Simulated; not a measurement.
The cost of calculations on LiBe

LiBe has 2 atoms, and is taken here with a charge of +1 and with spin multiplicity 3, which need not be its ground state. A run at the CCSD(T)/cc-pVQZ level (110 basis functions) needed 32 s, on 1 thread of an Arm Neoverse V2. Every run below took under a minute.

Neighbour distances: Li–Be 2.59 Å. Single points, computed with an electronic-structure code. Each one ran with 1 thread of an Arm Neoverse V2.

Method    Basis                        Energy (hartree)  Correlation energy (hartree)  Wall time  Notes
PBE       cc-pVQZ (110 functions)      −21.83317         –                             3.4 s      unrestricted
r²SCAN    cc-pVQZ (110 functions)      −21.88250         –                             6.0 s      unrestricted; also forces
HF        cc-pVQZ (110 functions)      −21.78072         –                             0.75 s     unrestricted
B3LYP     cc-pVQZ (110 functions)      −21.90125         –                             1.8 s      unrestricted
BHLYP     cc-pVQZ (110 functions)      −21.88787         –                             2.9 s      unrestricted
r²SCANh   cc-pVQZ (110 functions)      −21.88225         –                             3.0 s      unrestricted
B2PLYP    cc-pVQZ (110 functions)      −21.85790         –                             3.2 s      2 frozen orbitals; unrestricted
MP2       6-31G (18 functions)         −21.77090         −0.00182                      0.06 s     no frozen orbitals; unrestricted; no search from other starts
RPA@PBE   cc-pVQZ (110 functions)      −21.82840         −0.05237                      5.5 s      2 frozen orbitals; unrestricted
CCSD(T)   cc-pVQZ (110 functions)      −21.78507         −0.00435                      32 s       2 frozen orbitals; unrestricted; also forces
CCSDT(Q)  x2c-TZVPPall (38 functions)  −21.78382         −0.00387                      11 s       2 frozen orbitals; restricted open-shell; also forces

No ratio to PBE/cc-pVQZ is drawn for the higher levels, because of different settings or searches for a lower state.

The CCSD(T)/cc-pVQZ run was launched with:
    dft run in.yaml --threads 1 --pin off --events-out ev --progress --plain --max-ram 2393MiB

Times are wall-clock times, each measured once on a shared host, where other jobs can slow it. The times of the program are those of a development build of December 2026. Unless noted, its times include a search for a lower state from other starts. The results hold for the settings shown, and need not be converged.
